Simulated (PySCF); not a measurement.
# C7H7F: results and run times by method

C7H7F (SMILES C#CC(C)C(F)C#C) has 15 atoms, and is taken here as neutral and with spin multiplicity 1. A run at the PBE0/def2-SVP level (147 basis functions) finished in 16 s in PySCF, on 1 thread of an Arm Neoverse N1. Every run below took under a minute.

Neighbour distances: C–F 1.38 Å, C–C 1.20 to 1.54 Å, C–H 1.05 to 1.10 Å. Single points, run with PySCF 2.14.0 (with in-house routines). Settings: density fitting. Hardware for each run: 1 thread of an Arm Neoverse N1.
- revPBE (6-31+G*, 158 functions): 36 s; energy −370.54067 hartree, HOMO–LUMO gap 5.62 eV, dipole 1.80 D
- PBE0 (def2-SVP, 147 functions; continuum solvent, dichloromethane): 16 s; energy −369.95085 hartree, HOMO–LUMO gap 8.30 eV, dipole 2.28 D

No cost ratio is given, since the runs differ in settings.

Times are wall-clock times, each measured once on a host shared with other jobs, which makes it rough. Results belong to these settings; their convergence is not shown here.
